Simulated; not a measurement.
# Si2NH6O2F at 8 levels of theory: results, times and hardware

Si2NH6O2F (SMILES O[SiH](O)N[SiH2]F) has 12 atoms, and is taken here as neutral and with spin multiplicity 1. A run at the CCSD(T)/def2-TZVPP level (292 basis functions) took 13 s, on one NVIDIA H100 GPU and 2 threads of an AMD EPYC 7R13 (Zen 3). Every run below took under a minute.

Neighbour distances include: Si–F 1.61 Å, Si–O 1.64 Å, Si–N 1.71 to 1.73 Å, Si–H 1.47 to 1.48 Å. Single points, computed with an electronic-structure code. Each run used one NVIDIA H100 GPU and 2 threads of an AMD EPYC 7R13 (Zen 3).

| Method | Basis | Energy (hartree) | Correlation energy (hartree) | HOMO–LUMO gap (eV) | Dipole (D) | Wall time | Notes |
| --- | --- | --- | --- | --- | --- | --- | --- |
| PBE-D4 | def2-TZVPP (292 functions) | −887.41429 | – | 6.46 | 2.27 | 14 s | also forces |
| r²SCAN-D4 | def2-TZVPP (292 functions) | −887.84547 | – | 7.31 | 2.33 | 17 s | also forces |
| B3LYP-D4 | def2-TZVPP (292 functions) | −888.09880 | – | 8.16 | 2.35 | 13 s | also forces |
| PBE0-D4 | def2-TZVPP (292 functions) | −887.47774 | – | 8.74 | – | 14 s |  |
| ωB97X-V | def2-TZVPP (292 functions) | −887.84423 | – | 13.09 | – | 16 s |  |
| B2PLYP | def2-TZVPP (292 functions) | −887.61189 | – | – | – | 14 s | 14 frozen orbitals |
| MP2 | def2-QZVPP (548 functions) | −886.70408 | −1.27879 | – | – | 14 s | 14 frozen orbitals |
| CCSD(T) | def2-TZVPP (292 functions) | −886.64364 | −1.25269 | – | – | 13 s | 14 frozen orbitals |

No ratio to PBE-D4/def2-TZVPP is drawn for the higher levels, because of different settings or a GPU on a shared host. A busy host probably lengthened these runs.

The CCSD(T)/def2-TZVPP run was launched with `dft run in.yaml --threads 2 --pin off --events-out ev --progress --plain --max-ram 32768MiB --backend cuda --devices 0, --max-vram 18GiB`.

Each time is the wall time of a single run on a shared host, where other jobs can slow it. Other jobs may have used the GPU too. The times of the program are those of a development build of December 2026. Unless noted, its times include a search for a lower state from other starts. The results hold for the settings shown, and need not be converged.
